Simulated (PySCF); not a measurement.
# Timings for C2HoN2: TPSS and ωB97X

C2HoN2 has 5 atoms, and is taken here with a charge of +1 and with spin multiplicity 1. A run at the ωB97X level (89 basis functions) finished in 3.5 s in PySCF, on 2 threads of an Arm Neoverse V2, building on an earlier run. Every run below took under ten seconds.

Neighbour distances: Ho–N 2.09 Å, Ho–C 3.29 Å, C–N 1.20 Å. Single points with forces, computed with PySCF 2.14.0. Settings: Ho lcecp-1-SVP with ECP56, N def2-SVP, C def2-SVP (89 functions); density fitting; 10 f electrons in the core, outside the multiplicity; started from an earlier run. Hardware for each run: 2 threads of an Arm Neoverse V2.

| Method | Energy (hartree) | HOMO–LUMO gap (eV) | Wall time |
| --- | --- | --- | --- |
| TPSS | −222.98422 | 2.46 | 4.2 s |
| ωB97X | −222.89490 | 9.12 | 3.5 s |

No cost ratio is given, because of a start from an earlier run.

The ωB97X run was launched with `OMP_NUM_THREADS=2 python run.py`.

Each time is the wall time of a single run on a shared host, where other jobs can slow it. The results hold for the settings shown, and need not be converged.
